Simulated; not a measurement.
# CH3SSi at 6 levels of theory: results, times and hardware

CH3SSi has 6 atoms, and is taken here with a charge of −1 and with spin multiplicity 1. A run at the CCSD(T)/def2-TZVPPD level (187 basis functions) took 27 s, on 2 threads of an Intel Xeon Platinum 8259CL (Cascade Lake). Every run below took under a minute.

Neighbour distances include: Si–S 2.09 Å, C–S 1.99 Å, Si–C 1.81 Å, Si–H 1.50 to 1.51 Å. Single points, run with an electronic-structure code. Settings: def2-TZVPPD (187 functions). Each one ran with 2 threads of an Intel Xeon Platinum 8259CL (Cascade Lake).

| Method | Energy (hartree) | Correlation energy (hartree) | HOMO–LUMO gap (eV) | Wall time | Notes |
| --- | --- | --- | --- | --- | --- |
| PBE-D4 | −727.23798 | – | – | 2.0 s |  |
| r²SCAN-D4 | −727.52752 | – | – | 4.0 s |  |
| B3LYP-D4 | −727.65211 | – | – | 3.4 s |  |
| PBE0-D4 | −727.29656 | – | 3.60 | 3.1 s |  |
| ωB97M-V | −727.53736 | – | – | 9.0 s |  |
| CCSD(T) | −726.59420 | −0.54364 | – | 27 s | 11 frozen orbitals |

At the same numerical settings on the same kind of machine, r²SCAN-D4 took about 2.0 times as long as PBE-D4, ωB97M-V about 4.5 times and CCSD(T) about 13 times. The highest filled level lies above zero in at least one run, where the extra charge is then held only by the finite basis.

The CCSD(T) run was launched with `dft run in.yaml --threads 2 --pin off --events-out ev --progress --plain --max-ram 4352MiB`.

Each time is the wall time of a single run on a shared host, where other jobs can slow it. The program was a development build of December 2026, and later builds may differ in speed. Unless noted, its times include a search for a lower state from other starts. Results belong to these settings; their convergence is not shown here.
